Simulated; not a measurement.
# How long does HSE06 take for Ca3O3?

Ca3O3 has 6 atoms, and is taken here with a charge of +1 and with spin multiplicity 2. A run at the HSE06-D4/def2-TZVP level (201 basis functions) needed 24 s, on 4 threads of an Arm Neoverse V2, building on an earlier run. Every run below took under a minute.

Neighbour distances: Ca–Ca 3.12 to 4.17 Å, Ca–O 1.98 to 2.36 Å. Single points, run with an electronic-structure code. Settings: def2-TZVP (201 functions); unrestricted; no search from other starts. Each one ran with 4 threads of an Arm Neoverse V2.
- PBE-D4 (started from an earlier run): 12 s; energy −2257.67412 hartree
- HSE06-D4 (started from an earlier run): 24 s; energy −2257.72991 hartree
- PBE0-D4: 27 s; energy −2257.76398 hartree

No ratio to PBE-D4 is drawn for HSE06-D4 or PBE0-D4, because of different settings or a start from an earlier run.

The HSE06-D4 run was launched with `dft run in.yaml --threads 4 --pin off --events-out ev --progress --plain --max-ram 4787MiB`.

Times are wall-clock times, each measured once on a host shared with other jobs, which makes it rough. The program was a development build of December 2026, and later builds may differ in speed. Results belong to these settings; their convergence is not shown here.
